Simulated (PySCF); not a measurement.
# C4H7BrSi2: results and run times by method

C4H7BrSi2 (SMILES [SiH3]C1=C[SiH](Br)C=C1) has 14 atoms, and is taken here as neutral and with spin multiplicity 1. A run at the PBE0/def2-SVP level (159 basis functions) took 9.3 s in PySCF, on 1 thread of an Arm Neoverse V2.

Neighbour distances include: Si–Br 2.23 Å, Si–C 1.88 to 1.89 Å, C–C 1.34 to 1.47 Å, Si–H 1.45 to 1.47 Å. Single point, computed with PySCF 2.14.0 (with in-house routines). Settings: def2-SVP (159 functions); density fitting; continuum solvent, chloroform. PBE0 took 9.3 s on 1 thread of an Arm Neoverse V2. Result: energy −3308.44607 hartree, HOMO–LUMO gap 4.91 eV, dipole 2.04 D.

The geometry is the same as above. NMR calculation, run with PySCF 2.14.0 (with in-house routines). Settings: pcSseg-1 (192 functions); density fitting; continuum solvent, chloroform. KT3 took 18 s on 1 thread of an Arm Neoverse V2. Result: mean C shielding 46.1 ppm, mean H shielding 26.35 ppm, HOMO–LUMO gap 3.01 eV.

Times are wall-clock times, each measured once on a host shared with other jobs, which makes it rough. Results belong to these settings; their convergence is not shown here.
